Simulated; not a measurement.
# What r²SCAN and CCSD(T) cost for BGeHSF

BGeHSF (SMILES F[B]1[S][GeH]1) has 5 atoms, and is taken here as neutral and with spin multiplicity 2. A run at the CCSD(T)/def2-SVP level (83 basis functions) needed 13 s, on 1 thread of an Intel Xeon 6975P-C (Granite Rapids). Every run below took under a minute.

Neighbour distances include: Ge–S 2.46 Å, B–Ge 2.08 Å, B–S 1.74 Å, B–F 1.31 Å. Single points, run with an electronic-structure code. Settings: unrestricted. Each one ran with 1 thread of an Intel Xeon 6975P-C (Granite Rapids).
- MP2 (def2-TZVPP, 166 functions; 16 frozen orbitals): 7.5 s; energy −2598.45043 hartree, correlation energy −0.74097 hartree
- CCSD(T) (def2-SVP, 83 functions; 16 frozen orbitals): 13 s; energy −2597.79353 hartree, correlation energy −0.64051 hartree

No ratio is drawn from the two times, since the runs differ in settings.

Another geometry was used too. Neighbour distances include: Ge–S 2.46 Å, B–Ge 2.20 Å, B–S 1.69 Å, B–F 1.30 Å. Single point, run with an electronic-structure code. Settings: def2-SVP (83 functions); unrestricted; no search from other starts. r²SCAN-D4 took 2.3 s on 1 thread of an Intel Xeon 6975P-C (Granite Rapids). Result: energy −2599.95746 hartree.

The CCSD(T)/def2-SVP run was launched with `dft run input.yaml --threads 1 --pin off --max-ram 2610MiB --events-out events.jsonl --progress --plain --runs-dir runs`.

Times are wall-clock times, each measured once on a shared host, where other jobs can slow it. The times of the program are those of a development build of December 2026. Unless noted, its times include a search for a lower state from other starts. Results belong to these settings; their convergence is not shown here.
